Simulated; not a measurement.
# C2H6Cu2: results and run times by method

C2H6Cu2 has 10 atoms, and is taken here as neutral and with spin multiplicity 3, which need not be its ground state. A run at the PBE0-D4/def2-TZVP level (188 basis functions) needed 9.5 s, on 4 threads of an Arm Neoverse V2.

Neighbour distances: Cu–Cu 2.23 Å, Cu–C 1.99 to 2.43 Å, Cu–H 1.96 Å, C–H 1.10 to 1.13 Å. Single points, computed with an electronic-structure code. Settings: def2-TZVP (188 functions); unrestricted; no search from other starts. Hardware for each run: 4 threads of an Arm Neoverse V2.
- PBE-D4 (started from an earlier run): 4.9 s; energy −3360.21324 hartree
- r²SCAN-D4 (started from an earlier run): 13 s; energy −3360.73212 hartree
- PBE0-D4: 9.5 s; energy −3360.20118 hartree

No ratio to PBE-D4 is drawn for r²SCAN-D4 or PBE0-D4, because of different settings or a start from an earlier run.

The PBE0-D4 run was launched with `dft run in.yaml --threads 4 --pin off --events-out ev --progress --plain --max-ram 3916MiB`.

Times are wall-clock times, each measured once on a host shared with other jobs, which makes it rough. The program was a development build of December 2026, and later builds may differ in speed. The results hold for the settings shown, and need not be converged.
